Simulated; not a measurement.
# CH3AlF2: results and run times by method

CH3AlF2 (SMILES [CH3][Al]([F])[F]) has 7 atoms, and is taken here as neutral and with spin multiplicity 3, which need not be its ground state. A run at the PBE0/def2-TZVPD level (187 basis functions) finished in 15 s, on 1 thread of an Arm Neoverse V1.

Neighbour distances: Al–F 1.66 Å, Al–C 1.93 Å, C–H 1.10 Å. Single point, run with an electronic-structure code. Settings: def2-TZVPD (187 functions); unrestricted. PBE0 took 15 s on 1 thread of an Arm Neoverse V1. Result: energy −481.70889 hartree.

Another geometry was used too. Neighbour distances: Al–F 1.65 Å, Al–C 1.97 Å, C–H 1.09 Å. Single point, run with an electronic-structure code. Settings: def2-SVP (75 functions); unrestricted; no search from other starts. r²SCAN-D4 took 3.9 s on 1 thread of an Arm Neoverse V1. Result: energy −481.53971 hartree.

The PBE0/def2-TZVPD run was launched with `dft run input.yaml --threads 1 --pin off --max-ram 2610MiB --events-out events.jsonl --progress --plain --runs-dir runs`.

Each time is the wall time of a single run on a shared host, where other jobs can slow it. The program was a development build of December 2026, and later builds may differ in speed. Unless noted, its times include a search for a lower state from other starts. Results belong to these settings; their convergence is not shown here.
